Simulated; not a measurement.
# Timings for C3H8Mg: PBE, HSE06 and more

C3H8Mg (SMILES C[CH2][Mg][CH3]) has 12 atoms, and is taken here as neutral and with spin multiplicity 3, which need not be its ground state. A run at the HSE06/aug-pcseg-2 level (350 basis functions) needed 94 s, on 4 threads of an Arm Neoverse V2. Every run below took under ten minutes.

Neighbour distances: Mg–C 2.09 to 2.10 Å, C–C 1.53 Å, C–H 1.09 to 1.10 Å. Single points, computed with an electronic-structure code.

| Method | Basis | Energy (hartree) | Correlation energy (hartree) | Wall time | Hardware | Notes |
| --- | --- | --- | --- | --- | --- | --- |
| PBE | def2-SVP (100 functions) | −318.58807 | – | 27 s | 1 thread, Arm Neoverse V1 | unrestricted |
| revPBE | def2-SVP (100 functions) | −318.81019 | – | 28 s | 1 thread, Arm Neoverse V1 | unrestricted |
| r²SCAN | def2-SVP (100 functions) | −318.77738 | – | 60 s | 1 thread, Arm Neoverse V1 | unrestricted |
| HF | def2-SVP (100 functions) | −317.53550 | – | 15 s | 1 thread, Arm Neoverse V1 | unrestricted |
| B3LYP | 6-31G* (80 functions) | −319.05769 | – | 28 s | 1 thread, Arm Neoverse V1 | unrestricted |
| HSE06 | aug-pcseg-2 (350 functions) | −318.82374 | – | 94 s | 4 threads, Arm Neoverse V2 | restricted open-shell |
| MP2 | def2-SVP (100 functions) | −318.00034 | −0.46484 | 15 s | 1 thread, Arm Neoverse V1 | 4 frozen orbitals; unrestricted |
| CCSD(T) | def2-SVP (100 functions) | −318.07657 | −0.54107 | 5.5 min | 1 thread, Arm Neoverse V1 | 4 frozen orbitals; unrestricted |

No ratio to PBE/def2-SVP is drawn for the higher levels, because of different hardware or settings or searches for a lower state. MP2/def2-SVP gives 86 % of the correlation energy of CCSD(T)/def2-SVP.

The HSE06/aug-pcseg-2 run was launched with `dft run in.yaml --threads 4 --pin off --events-out ev --progress --plain --max-ram 10444MiB`.

Times are wall-clock times, each measured once on a shared host, where other jobs can slow it. The program was a development build of December 2026, and later builds may differ in speed. Unless noted, its times include a search for a lower state from other starts. Results belong to these settings; their convergence is not shown here.
